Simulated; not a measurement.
# BH2OF2: results and run times by method

BH2OF2 has 6 atoms, and is taken here as neutral and with spin multiplicity 2. A geometry optimisation at the r²SCANh-D4/def2-SVP level (66 basis functions) needed 33 s, on 2 threads of an Intel Xeon 6975P-C (Granite Rapids).

Neighbour distances at the start: B–F 1.31 to 1.32 Å, O–H 0.98 Å, B–H 1.19 Å. No bond of normal length joins BHF2 and HO, which come within 2.21 Å. Geometry optimisation, run with an electronic-structure code. Settings: def2-SVP (66 functions); unrestricted. r²SCANh-D4 took 33 s on 2 threads of an Intel Xeon 6975P-C (Granite Rapids). Result: energy −300.58770 hartree, dipole 1.89 D.

Neighbour distances at the start: B–F 1.32 Å, O–H 0.99 Å, B–H 1.20 Å. No bond of normal length joins BHF2 and HO, which come within 2.20 Å. Geometry optimisation, run with an electronic-structure code. Settings: def2-SVP (66 functions); unrestricted. PBE-D4 took 23 s on 2 threads of an Intel Xeon 6975P-C (Granite Rapids). Result: energy −300.46660 hartree, dipole 4.22 D.

The r²SCANh-D4 run was launched with `dft run input.yaml --threads 2 --pin off --max-ram 3072MiB --backend cpu --events-out ev --progress --plain --runs-dir out`.

Times are wall-clock times, each measured once on a shared host, where other jobs can slow it. The program was a development build of December 2026, and later builds may differ in speed. Unless noted, its times include a search for a lower state from other starts. The results hold for the settings shown, and need not be converged.
